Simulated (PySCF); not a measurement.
# What HF and r²SCAN cost for C2H3NRa

C2H3NRa has 7 atoms, and is taken here with a charge of +2 and with spin multiplicity 1. A run at the r²SCAN level (97 basis functions) took 4.7 s in PySCF, on 2 threads of an Arm Neoverse V2, building on an earlier run.

Neighbour distances: Ra–N 2.70 Å, C–N 1.16 Å, C–C 1.44 Å, C–H 1.10 Å. Single points with forces, computed with PySCF 2.14.0. Settings: Ra CRENBL with ECP78, N def2-SVP, C def2-SVP, H def2-SVP (97 functions); density fitting; started from an earlier run. Hardware for each run: 2 threads of an Arm Neoverse V2.

| Method | Energy (hartree) | HOMO–LUMO gap (eV) | Wall time |
| --- | --- | --- | --- |
| r²SCAN | −156.18219 | 7.05 | 4.7 s |
| HF | −155.14664 | 13.21 | 1.2 s |

No cost ratio is given, because of a start from an earlier run.

The r²SCAN run was launched with `OMP_NUM_THREADS=2 python run.py`.

Each time is the wall time of a single run on a shared host, where other jobs can slow it. The results hold for the settings shown, and need not be converged.
